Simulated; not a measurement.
# What HF and r²SCAN cost for CH4NaOSb

CH4NaOSb has 8 atoms, and is taken here as neutral and with spin multiplicity 1. A run at the r²SCAN-D4/def2-SVP level (89 basis functions) finished in 9.7 s, on 1 thread of an AMD EPYC (Zen 3). Every run below took under ten seconds.

Neighbour distances include: Na–Sb 3.04 Å, C–Sb 1.90 Å, Na–C 2.58 Å, C–O 1.34 Å. No bond of normal length joins CH2NaOSb, H and H, which come within 0.80 Å. Single points, run with an electronic-structure code. Each run used 1 thread of an AMD EPYC (Zen 3).

| Method | Basis | Energy (hartree) | Wall time | Notes |
| --- | --- | --- | --- | --- |
| r²SCAN-D4 | def2-SVP (89 functions) | −517.94264 | 9.7 s | no search from other starts; core potential |
| HF | STO-3G (50 functions) | −6524.50086 | 3.3 s |  |

No cost ratio is given, since the runs differ in settings. A busy host probably lengthened the run of HF/STO-3G.

The r²SCAN-D4/def2-SVP run was launched with `dft run input.yaml --threads 1 --pin off --max-ram 2610MiB --events-out events.jsonl --progress --plain --runs-dir runs`.

Each time is the wall time of a single run on a host shared with other jobs, which makes it rough. The times of the program are those of a development build of December 2026. Unless noted, its times include a search for a lower state from other starts. Results belong to these settings; their convergence is not shown here.
